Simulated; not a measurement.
Timings for MnF: PBE, RPA@PBE and more

MnF has 2 atoms, and is taken here as neutral and with spin multiplicity 3, which need not be its ground state. A run at the RPA@PBE/def2-SVP level (45 basis functions) finished in 83 s, on 1 thread of an AMD EPYC.

Neighbour distances: Mn–F 1.79 Å. Single points, run with an electronic-structure code. Settings: unrestricted. Each one ran with 1 thread of an AMD EPYC.

Method   Basis                    Energy (hartree)  Correlation energy (hartree)  Wall time  Notes
PBE      def2-SVP (45 functions)  −1250.20987       –                             2.1 min
B97M-V   def2-SVP (45 functions)  −1250.22752       –                             4.0 min
r²SCAN   def2-SVP (45 functions)  −1250.47947       –                             1.9 min
HF       def2-SVP (45 functions)  −1248.96233       –                             34 s
B3LYP    def2-SVP (45 functions)  −1250.57196       –                             61 s
PBE0     def2-SVP (45 functions)  −1250.22912       –                             58 s
ωB97M-V  def2-SVP (45 functions)  −1250.44296       –                             2.1 min
B2PLYP   def2-SVP (45 functions)  −1250.17997       –                             86 s       10 frozen orbitals
MP2      STO-3G (23 functions)    −1235.67142       −0.05806                      22 s       10 frozen orbitals
RPA@PBE  def2-SVP (45 functions)  −1249.38198       −0.51692                      83 s       10 frozen orbitals

No ratio to PBE/def2-SVP is drawn for the higher levels, because of different settings or searches for a lower state. ⟨S²⟩ of the unrestricted determinant reaches 3.92, against 2.00 for a pure spin state. A busy host probably lengthened the runs of PBE/def2-SVP and HF/def2-SVP.

The RPA@PBE/def2-SVP run was launched with:
    dft run in.yaml --threads 1 --pin off --events-out ev --progress --plain --max-ram 2393MiB

Times are wall-clock times, each measured once on a host shared with other jobs, which makes it rough. The times of the program are those of a development build of December 2026. Unless noted, its times include a search for a lower state from other starts. The results hold for the settings shown, and need not be converged.
